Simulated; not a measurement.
RbNa2BO3 at 3 levels of theory: results, times and hardware

The system is a crystal of composition RbNa2BO3. A run at the HSE06 level (14 atoms, 4×2×4 k mesh) needed 80 s, on 4 threads of an AMD EPYC 9R45 (Zen 5). Every run below took under five minutes.

Cell: 14 atoms, space group Pmmn, edges of 5.667, 6.085 and 5.525 Å, angles of 90°, 13.61 Å³ per atom. Single points with forces, stress, DOS, Bader charges, populations and fields on a grid, run with an electronic-structure code. Settings: no spin polarisation. Hardware for each run: 4 threads of an AMD EPYC 9R45 (Zen 5).

Method  Basis                         k mesh  Gap (eV)  Pressure (GPa)  Largest force (eV/Å)  Wall time  Notes
r²SCAN  PAW (an earlier set), 500 eV  6×6×6   3.84      0.0             0.004                 30 s       also bands on a path
HSE06   PAW (an earlier set), 420 eV  4×2×4   4.85      0.4             0.217                 80 s       also bands on a path
PBE0    PAW (an earlier set), 420 eV  4×2×4   5.60      0.3             0.217                 44 s

No ratio to r²SCAN is drawn for HSE06 or PBE0, since the runs differ in settings.

Starting cell: 14 atoms, space group Pmmn, edges of 5.680, 6.133 and 5.549 Å, angles of 90°, 13.81 Å³ per atom. Relaxation of cell and atoms, computed with an electronic-structure code. Settings: plane waves to 500 eV with PAW (an earlier set); a 4×4×4 k mesh; no spin polarisation. r²SCAN took 21 s on 4 threads of an AMD EPYC 9R45 (Zen 5). Result: relaxed volume 13.61 Å³/atom, gap 3.84 eV.

The HSE06 run was launched with:
    dft run input.yaml --threads 4 --pin off --max-ram 10240MiB --backend cpu --events-out ev --progress --plain --runs-dir out

Times are wall-clock times, each measured once on a shared host, where other jobs can slow it. The times of the program are those of a development build of December 2026. Gaps are read on the k mesh, which can miss the band edges. The results hold for the settings shown, and need not be converged.
